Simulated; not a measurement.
# How long does CCSD(T) take for C2H9AlOS?

C2H9AlOS (SMILES C[SH+][AlH-]([CH3])[OH]) has 14 atoms, and is taken here as neutral and with spin multiplicity 1. A run at the CCSD(T)/def2-SVP level (123 basis functions) needed 17 s, on 2 threads of an Arm Neoverse V1. Every run below took under a minute.

Neighbour distances include: Al–S 2.56 Å, C–S 1.81 Å, Al–O 1.74 Å, Al–C 1.96 Å. Single points, run with an electronic-structure code. Each run used 2 threads of an Arm Neoverse V1.

| Method | Basis | Energy (hartree) | Correlation energy (hartree) | Wall time | Notes |
| --- | --- | --- | --- | --- | --- |
| MP2 | def2-TZVPP (303 functions) | −796.32276 | −0.88222 | 13 s | 13 frozen orbitals |
| CCSD(T) | def2-SVP (123 functions) | −795.81035 | −0.78016 | 17 s | 13 frozen orbitals |

No ratio is drawn from the two times, since the runs differ in settings.

Another geometry was used too. Neighbour distances include: Al–S 2.56 Å, C–S 1.82 Å, Al–O 1.65 Å, Al–C 2.01 Å. Single point, run with an electronic-structure code. Settings: def2-SVP (123 functions); no search from other starts. r²SCAN-D4 took 2.8 s on 2 threads of an Arm Neoverse V1. Result: energy −797.06264 hartree, HOMO–LUMO gap 5.54 eV.

The CCSD(T)/def2-SVP run was launched with `dft run input.yaml --threads 2 --pin off --max-ram 5220MiB --events-out events.jsonl --progress --plain --runs-dir runs`.

Each time is the wall time of a single run on a host shared with other jobs, which makes it rough. The program was a development build of December 2026, and later builds may differ in speed. Unless noted, its times include a search for a lower state from other starts. Results belong to these settings; their convergence is not shown here.
